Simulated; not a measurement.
# C3H2F2O: results and run times by method

C3H2F2O (SMILES O=C1CC1(F)F) has 8 atoms, and is taken here as neutral and with spin multiplicity 1. A run at the CCSD(T)/def2-TZVPP level (214 basis functions) finished in 41 s, on 4 threads of an Intel Xeon 6975P-C (Granite Rapids). Every run below took under a minute.

Neighbour distances: C–F 1.34 Å, C–O 1.19 Å, C–C 1.48 to 1.52 Å, C–H 1.09 Å. Single points, computed with an electronic-structure code. Hardware for each run: 4 threads of an Intel Xeon 6975P-C (Granite Rapids).

| Method | Basis | Energy (hartree) | Correlation energy (hartree) | HOMO–LUMO gap (eV) | Dipole (D) | Wall time | Notes |
| --- | --- | --- | --- | --- | --- | --- | --- |
| PBE-D4 | def2-TZVPP (214 functions) | −390.11554 | – | 2.87 | 2.32 | 1.9 s | also forces |
| r²SCAN-D4 | def2-TZVPP (214 functions) | −390.33019 | – | 3.34 | 2.43 | 2.7 s | also forces |
| PBE0-D4 | def2-TZVPP (214 functions) | −390.11266 | – | 5.52 | – | 2.1 s |  |
| ωB97M-V | def2-TZVPP (214 functions) | −390.40567 | – | 10.20 | 2.46 | 6.0 s | also forces |
| ωB97X-V | def2-TZVPP (214 functions) | −390.38749 | – | 10.34 | – | 4.6 s |  |
| B2PLYP | def2-TZVPP (214 functions) | −390.25750 | – | – | – | 3.7 s | 6 frozen orbitals |
| MP2 | def2-QZVPP (402 functions) | −389.88373 | −1.28561 | – | – | 15 s | 6 frozen orbitals |
| CCSD(T) | def2-TZVPP (214 functions) | −389.82997 | −1.24853 | – | – | 41 s | 6 frozen orbitals |

At the same numerical settings on the same kind of machine, r²SCAN-D4/def2-TZVPP took about 1.4 times as long as PBE-D4/def2-TZVPP, and ωB97M-V/def2-TZVPP about 3.2 times. No ratio to PBE-D4/def2-TZVPP is drawn for the other higher levels, since the runs differ in settings.

The CCSD(T)/def2-TZVPP run was launched with `dft run in.yaml --threads 4 --pin off --events-out ev --progress --plain --max-ram 10444MiB`.

Each time is the wall time of a single run on a shared host, where other jobs can slow it. The times of the program are those of a development build of December 2026. Unless noted, its times include a search for a lower state from other starts. The results hold for the settings shown, and need not be converged.
